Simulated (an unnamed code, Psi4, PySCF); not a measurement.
# The cost of calculations on SiSbH4Cl

SiSbH4Cl (SMILES [SiH3][SbH][Cl]) has 7 atoms, and is taken here as neutral and with spin multiplicity 1. A run at the CCSD(T)/def2-TZVPP level (190 basis functions) needed 17 s in the unnamed code, on 4 threads of an AMD EPYC 9R45 (Zen 5).

Neighbour distances: Sb–Cl 2.37 Å, Si–Sb 2.58 Å, Sb–H 1.71 Å, Si–H 1.48 to 1.49 Å. Single points, computed with the unnamed code. Settings: core potential. Each run used 4 threads of an AMD EPYC 9R45 (Zen 5).

| Method | Basis | Energy (hartree) | Correlation energy (hartree) | HOMO–LUMO gap (eV) | Dipole (D) | Wall time | Notes |
| --- | --- | --- | --- | --- | --- | --- | --- |
| LDA | def2-TZVPP (190 functions) | −989.35206 | – | 3.56 | – | 0.50 s |  |
| revPBE-D4 | def2-TZVPP (190 functions) | −992.32310 | – | 3.69 | – | 0.70 s |  |
| B97M-V | def2-TZVPP (190 functions) | −992.21025 | – | 4.10 | – | 2.5 s |  |
| r²SCAN-D4 | def2-TZVPP (190 functions) | −992.44045 | – | 4.06 | 2.31 | 1.4 s | also forces |
| HSE06-D4 | def2-TZVPP (190 functions) | −992.12259 | – | 4.70 | – | 1.1 s |  |
| PBE0-D4 | def2-TZVPP (190 functions) | −992.13938 | – | 5.46 | – | 0.90 s |  |
| ωB97X-V | def2-TZVPP (190 functions) | −992.26995 | – | 9.58 | – | 2.4 s |  |
| PBE-QIDH | def2-TZVPP (190 functions) | −991.76306 | – | – | – | 1.6 s | 14 frozen orbitals |
| MP2 | def2-QZVPP (342 functions) | −991.03866 | −0.93682 | – | – | 4.2 s | 14 frozen orbitals |
| RPA@PBE | def2-TZVPP (190 functions) | −991.10027 | −1.07198 | – | – | 1.4 s | 14 frozen orbitals |
| CCSD(T) | def2-TZVPP (190 functions) | −990.80441 | −0.72709 | – | – | 17 s | 14 frozen orbitals |

At the same numerical settings on the same kind of machine, PBE-QIDH/def2-TZVPP took about 0.67 times as long as B97M-V/def2-TZVPP, RPA@PBE/def2-TZVPP about 0.57 times and CCSD(T)/def2-TZVPP about 6.9 times. A ratio under one can come from fewer iterations or a quieter host. No ratio to B97M-V/def2-TZVPP is drawn for PBE0-D4/def2-TZVPP or MP2/def2-QZVPP, because of different settings or a very short run.

Neighbour distances: Sb–Cl 2.37 Å, Si–Sb 2.58 Å, Sb–H 1.71 Å, Si–H 1.48 to 1.49 Å. Single points, computed with PySCF 2.14.0. Settings: def2-TZVPP (190 functions); core potential. Hardware for each run: 1 thread of an Arm Neoverse V2.

| Method | Energy (hartree) | Correlation energy (hartree) | HOMO–LUMO gap (eV) | Dipole (D) | Notes |
| --- | --- | --- | --- | --- | --- |
| PBE-D4 | −992.06077 | – | 3.65 | 2.20 |  |
| r²SCAN-D4 | −992.44044 | – | 4.06 | 2.31 |  |
| PBE0-D4 | −992.13939 | – | 5.46 | 2.35 |  |
| B2PLYP | −991.93780 | – | – | – | 14 frozen orbitals |
| MP2 | −990.74413 | −0.66680 | – | – | 14 frozen orbitals |

No ratio to PBE-D4 is drawn for the higher levels, since the runs differ in settings.

Neighbour distances: Sb–Cl 2.37 Å, Si–Sb 2.58 Å, Sb–H 1.71 Å, Si–H 1.48 to 1.49 Å. Single points, computed with Psi4 1.11. Settings: density fitting; core potential. Each one ran with 2 threads of an Intel Xeon at 2.5 GHz (Skylake/Cascade Lake).

| Method | Basis | Energy (hartree) | Correlation energy (hartree) | HOMO–LUMO gap (eV) | Dipole (D) | Notes |
| --- | --- | --- | --- | --- | --- | --- |
| PBE-D4 | def2-TZVPP (190 functions) | −992.06080 | – | 3.65 | 2.20 |  |
| B3LYP-D4 | def2-TZVPP (190 functions) | −992.53877 | – | 5.06 | 2.37 |  |
| MP2 | def2-QZVPP (342 functions) | −991.03828 | −0.93659 | – | – | 14 frozen orbitals; density fitting for correlation |
| CCSD(T) | def2-TZVPP (190 functions) | −990.80494 | −0.72773 | – | – | 14 frozen orbitals; density fitting for correlation |

No ratio to PBE-D4/def2-TZVPP is drawn for B3LYP-D4/def2-TZVPP, MP2/def2-QZVPP or CCSD(T)/def2-TZVPP, since the runs differ in settings.

The CCSD(T)/def2-TZVPP (unnamed code) run was launched with `dft run in.yaml --threads 4 --pin off --events-out ev --progress --plain --max-ram 10444MiB`.

Each time is the wall time of a single run on a shared host, where other jobs can slow it. The times of the unnamed code are those of a development build of December 2026. Unless noted, its times include a search for a lower state from other starts. Results belong to these settings; their convergence is not shown here.
